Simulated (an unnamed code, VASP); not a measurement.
RhSbAs: PBEsol and r²SCAN

The system is a crystal of composition RhSbAs. A relaxation of cell and atoms at the r²SCAN+rVV10 level (6 atoms, 6×6×4 k mesh) took 75 min in VASP, with 1 MPI rank on an AMD EPYC (Zen 5).

Starting cell: 6 atoms, space group P4/nmm, edges of 4.421, 4.421 and 6.261 Å, angles of 90°, 20.39 Å³ per atom. Relaxation of cell and atoms, computed with VASP 6.6.1. Settings: plane waves to 550 eV with PAW (As, Rh_pv, Sb); a 6×6×4 k mesh; no spin polarisation. r²SCAN+rVV10 took 75 min with 1 MPI rank on an AMD EPYC (Zen 5). Result: relaxed volume 20.98 Å³/atom, no gap.

The time of r²SCAN+rVV10 includes a first relaxation with PBE, which took 15 min.

Starting cell: 6 atoms, space group P1, edges of 4.444, 4.403 and 6.313 Å, angles of 90.2°, 89.5° and 90°, 20.59 Å³ per atom. Relaxation of cell and atoms, computed with the unnamed code. Settings: plane waves to 420 eV with PAW; a 4×4×4 k mesh; no spin polarisation; PBEsol. Result: relaxed volume 19.62 Å³/atom, no gap.

Each step of the r²SCAN+rVV10 run was launched with:
    mpirun -np 1 vasp_std > vasp.out

Times are wall-clock times, each measured once on a shared host, where other jobs can slow it. Results belong to these settings; their convergence is not shown here.
